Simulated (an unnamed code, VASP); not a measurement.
Timings for Cs7MoSn8I24: HSE06 and more

The system is a supercell of composition Cs7MoSn8I24 with a charge of −1 per cell. A run at the HSE06 level (40 atoms, 1×1×1 shifted k mesh) finished in 29 s in the unnamed code, on one NVIDIA GB200 GPU and 8 threads of an Arm Neoverse V2.

Cell: 40 atoms, edges of 12.314 Å, angles of 90°, 46.69 Å³ per atom. Single points with forces, populations and analysis of states, run with the unnamed code. Settings: a 1×1×1 shifted k mesh; no spin polarisation; symmetry off. Hardware for each run: one NVIDIA GB200 GPU and 8 threads of an Arm Neoverse V2.

Method  Basis        Gap (eV)  Largest force (eV/Å)  Wall time
r²SCAN  PAW, 500 eV  0.61      0.299                 5.0 s
HSE06   PAW, 420 eV  1.32      0.279                 29 s

No cost ratio is given, since the runs differ in settings.

The cell is the same as above. Single point with forces and stress, run with VASP 6.6.1. Settings: plane waves to 400 eV with PAW (Cs_sv, I, Mo_sv, Sn_d); a 1×1×1 shifted k mesh; no spin polarisation; symmetry off. PBEsol result: largest force 0.052 eV/Å.

The HSE06 run was launched with:
    dft run in.yaml --threads 8 --pin off --max-ram 118750MiB --runs-dir r --events-out ev --progress --plain --backend cuda --devices 0, --max-vram 170GiB

Times are wall-clock times, each measured once on a shared host, where other jobs can slow it. Other jobs may have used the GPU too. The times of the unnamed code are those of a development build of December 2026. Gaps lie between the cell's highest filled and lowest empty level on the k mesh. The results hold for the settings shown, and need not be converged.
